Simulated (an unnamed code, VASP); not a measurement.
# The cost of calculations on Be13Eu

The system is a periodic cell of composition Be13Eu. A relaxation of cell and atoms at the r²SCAN level (28 atoms, 6×6×6 k mesh) finished in 5.3 min in the unnamed code, on 4 threads of an Intel Xeon at 2.7 GHz.

Starting cell: 28 atoms, space group Fm-3c, edges of 7.293 Å, angles of 60°, 9.79 Å³ per atom. Relaxations of cell and atoms, computed with the unnamed code. Further output: populations. Settings: a 6×6×6 k mesh; spin-polarised.

| Method | Basis | Relaxed volume (Å³/atom) | Gap (eV) | Net moment (μB) | Wall time | Hardware |
| --- | --- | --- | --- | --- | --- | --- |
| PBE | PAW, 420 eV | 9.68 | none | 13.75 | 4.2 min | 1 thread, Intel Xeon Platinum 8259CL (Cascade Lake) |
| r²SCAN | PAW, 500 eV | 9.74 | none | 13.94 | 5.3 min | 4 threads, Intel Xeon at 2.7 GHz |

No ratio is drawn from the two times, since the runs differ in hardware and settings.

Another cell: 28 atoms, space group Fm-3c, edges of 7.278 Å, angles of 60°, 9.74 Å³ per atom. Single point with forces, stress and populations, run with VASP 6.6.1. Settings: plane waves to 800 eV with PAW (Be, Eu); a 6×6×6 k mesh; spin-polarised. r²SCAN result: no gap, pressure 0.1 GPa, largest force 0.013 eV/Å, net moment 13.94 μB.

The r²SCAN (unnamed code) run was launched with `dft run input.yaml --threads 4 --pin off --max-ram 8192MiB --backend cpu --events-out ev --progress --plain --runs-dir out`.

Times are wall-clock times, each measured once on a shared host, where other jobs can slow it. The times of the unnamed code are those of a development build of December 2026. With spin, its times can include a search for a lower state. Some runs may not have reached the lowest state. The results hold for the settings shown, and need not be converged.
